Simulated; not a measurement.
# How long does CCSD(T) take for C4H6BFGe?

C4H6BFGe (SMILES FB1C=CC=[C]1[GeH3]) has 13 atoms, and is taken here as neutral and with spin multiplicity 1. A run at the CCSD(T)/def2-SVP level (146 basis functions) took 95 s, on 2 threads of an Arm Neoverse V1.

Neighbour distances include: Ge–C 1.93 Å, B–F 1.32 Å, C–C 1.34 to 1.51 Å, B–C 1.58 to 1.59 Å. Single points, computed with an electronic-structure code. Each run used 2 threads of an Arm Neoverse V1.
- MP2 (def2-TZVPP, 318 functions; 15 frozen orbitals): 26 s; energy −2355.79884 hartree, correlation energy −1.21850 hartree
- CCSD(T) (def2-SVP, 146 functions; 15 frozen orbitals): 95 s; energy −2355.08394 hartree, correlation energy −1.08723 hartree

No cost ratio is given, since the runs differ in settings.

Another geometry was used too. Neighbour distances include: Ge–C 1.93 Å, B–F 1.31 Å, C–C 1.34 to 1.48 Å, B–C 1.58 Å. Single point, computed with an electronic-structure code. Settings: def2-SVP (146 functions); no search from other starts. r²SCAN-D4 took 5.4 s on 2 threads of an Arm Neoverse V1. Result: energy −2357.10496 hartree, HOMO–LUMO gap 2.36 eV.

The CCSD(T)/def2-SVP run was launched with `dft run input.yaml --threads 2 --pin off --max-ram 5220MiB --events-out events.jsonl --progress --plain --runs-dir runs`.

Times are wall-clock times, each measured once on a shared host, where other jobs can slow it. The program was a development build of December 2026, and later builds may differ in speed. Unless noted, its times include a search for a lower state from other starts. Results belong to these settings; their convergence is not shown here.
